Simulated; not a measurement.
# Timings for C3H7GaSi: BLYP, CCSD(T) and more

C3H7GaSi (SMILES C=C=[C]([SiH3])[GaH2]) has 12 atoms, and is taken here as neutral and with spin multiplicity 1. A run at the CCSD(T)/def2-TZVPP level (281 basis functions) took 4.0 min, on 4 threads of an Arm Neoverse V2. Every run below took under five minutes.

Neighbour distances include: Ga–C 1.96 Å, Si–C 1.86 Å, C–C 1.30 Å, Ga–H 1.56 to 1.57 Å. Single points, computed with an electronic-structure code. Each run used 4 threads of an Arm Neoverse V2.

| Method | Basis | Energy (hartree) | Correlation energy (hartree) | HOMO–LUMO gap (eV) | Dipole (D) | Wall time | Notes |
| --- | --- | --- | --- | --- | --- | --- | --- |
| BLYP-D4 | def2-TZVPP (281 functions) | −2332.88833 | – | 3.15 | – | 2.3 s |  |
| revPBE-D4 | def2-TZVPP (281 functions) | −2332.65069 | – | 3.28 | – | 2.3 s |  |
| B97M-V | def2-TZVPP (281 functions) | −2332.42315 | – | 3.54 | – | 10 s |  |
| r²SCAN-D4 | def2-TZVPP (281 functions) | −2332.74734 | – | 3.64 | 0.57 | 5.5 s | also forces |
| HSE06-D4 | def2-TZVPP (281 functions) | −2332.32260 | – | 4.34 | – | 3.9 s |  |
| PBE0-D4 | def2-TZVPP (281 functions) | −2332.33755 | – | 5.10 | – | 3.6 s |  |
| r²SCANh-D4 | def2-TZVPP (281 functions) | −2332.72907 | – | 4.33 | – | 6.5 s |  |
| PBE-QIDH | def2-TZVPP (281 functions) | −2331.88498 | – | – | – | 7.0 s | 17 frozen orbitals |
| MP2 | def2-QZVPP (540 functions) | −2331.01461 | −1.11229 | – | – | 28 s | 17 frozen orbitals |
| RPA@PBE | def2-TZVPP (281 functions) | −2331.16362 | −1.39282 | – | – | 5.5 s | 17 frozen orbitals |
| CCSD(T) | def2-TZVPP (281 functions) | −2330.75520 | −0.90737 | – | – | 4.0 min | 17 frozen orbitals |

On like hardware and at like settings, PBE-QIDH/def2-TZVPP took about 3.0 times as long as BLYP-D4/def2-TZVPP, RPA@PBE/def2-TZVPP about 2.4 times and CCSD(T)/def2-TZVPP about 100 times. No ratio to BLYP-D4/def2-TZVPP is drawn for r²SCAN-D4/def2-TZVPP or MP2/def2-QZVPP, since the runs differ in settings.

The CCSD(T)/def2-TZVPP run was launched with `dft run in.yaml --threads 4 --pin off --events-out ev --progress --plain --max-ram 10444MiB`.

Each time is the wall time of a single run on a host shared with other jobs, which makes it rough. The times of the program are those of a development build of December 2026. Unless noted, its times include a search for a lower state from other starts. The results hold for the settings shown, and need not be converged.
